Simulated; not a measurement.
# What r²SCAN and CCSD(T) cost for C4H8GeSi

C4H8GeSi (SMILES C#C[SiH]([GeH3])C=C) has 14 atoms, and is taken here as neutral and with spin multiplicity 1. A run at the CCSD(T)/def2-SVP level (146 basis functions) needed 80 s, on 2 threads of an Intel Xeon at 2.5 GHz (Skylake/Cascade Lake). Every run below took under five minutes.

Neighbour distances include: Ge–Si 2.40 Å, Si–C 1.84 to 1.88 Å, C–C 1.23 to 1.35 Å, Ge–H 1.55 Å. Single points, run with an electronic-structure code. Hardware for each run: 2 threads of an Intel Xeon at 2.5 GHz (Skylake/Cascade Lake).

| Method | Basis | Energy (hartree) | Correlation energy (hartree) | Wall time | Notes |
| --- | --- | --- | --- | --- | --- |
| MP2 | def2-TZVPP (326 functions) | −2521.42905 | −1.00838 | 51 s | 18 frozen orbitals |
| CCSD(T) | def2-SVP (146 functions) | −2520.81941 | −0.93930 | 80 s | 18 frozen orbitals |

No cost ratio is given, since the runs differ in settings.

Another geometry was used too. Neighbour distances include: Ge–Si 2.35 Å, Si–C 1.85 to 1.89 Å, C–C 1.20 to 1.32 Å, Ge–H 1.50 Å. Single point, computed with an electronic-structure code. Settings: def2-SVP (146 functions); no search from other starts. r²SCAN-D4 took 6.6 s on 2 threads of an Intel Xeon at 2.5 GHz (Skylake/Cascade Lake). Result: energy −2523.04074 hartree, HOMO–LUMO gap 5.38 eV.

The CCSD(T)/def2-SVP run was launched with `dft run input.yaml --threads 2 --pin off --max-ram 5220MiB --events-out events.jsonl --progress --plain --runs-dir runs`.

Each time is the wall time of a single run on a shared host, where other jobs can slow it. The times of the program are those of a development build of December 2026. Unless noted, its times include a search for a lower state from other starts. Results belong to these settings; their convergence is not shown here.
